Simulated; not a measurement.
C2H7AlBClO: results and run times by method

C2H7AlBClO (SMILES [CH3][Al]([CH3])[O]BCl) has 13 atoms, and is taken here as neutral and with spin multiplicity 1. A geometry optimisation at the PBE0-D4/def2-TZVP level (240 basis functions) finished in 2.2 min, on one NVIDIA H100 GPU and 2 threads of an AMD EPYC 7R13 (Zen 3). Every run below took under five minutes.

Neighbour distances at the start include: B–Cl 1.80 Å, Al–O 1.76 Å, Al–C 1.95 Å, B–O 1.34 Å. Geometry optimisation, run with an electronic-structure code. Settings: def2-TZVP (240 functions). PBE0-D4 took 2.2 min on one NVIDIA H100 GPU and 2 threads of an AMD EPYC 7R13 (Zen 3). Result: energy −882.91671 hartree, dipole 0.34 D.

Neighbour distances at the start include: B–Cl 1.85 Å, Al–O 1.87 Å, Al–C 1.97 to 1.98 Å, B–O 1.51 Å. Geometry optimisation, computed with an electronic-structure code. Settings: def2-SVP (127 functions). PBE-D4 took 39 s on 2 threads of an AMD EPYC 7R13 (Zen 3). Result: energy −882.37617 hartree, dipole 2.57 D.

The PBE0-D4/def2-TZVP run was launched with:
    dft run in.yaml --threads 2 --pin off --events-out ev --progress --plain --max-ram 20480MiB --backend cuda --devices 0, --max-vram 18GiB

Times are wall-clock times, each measured once on a host shared with other jobs, which makes it rough. Other jobs may have used the GPU too. The program was a development build of December 2026, and later builds may differ in speed. Unless noted, its times include a search for a lower state from other starts. Results belong to these settings; their convergence is not shown here.
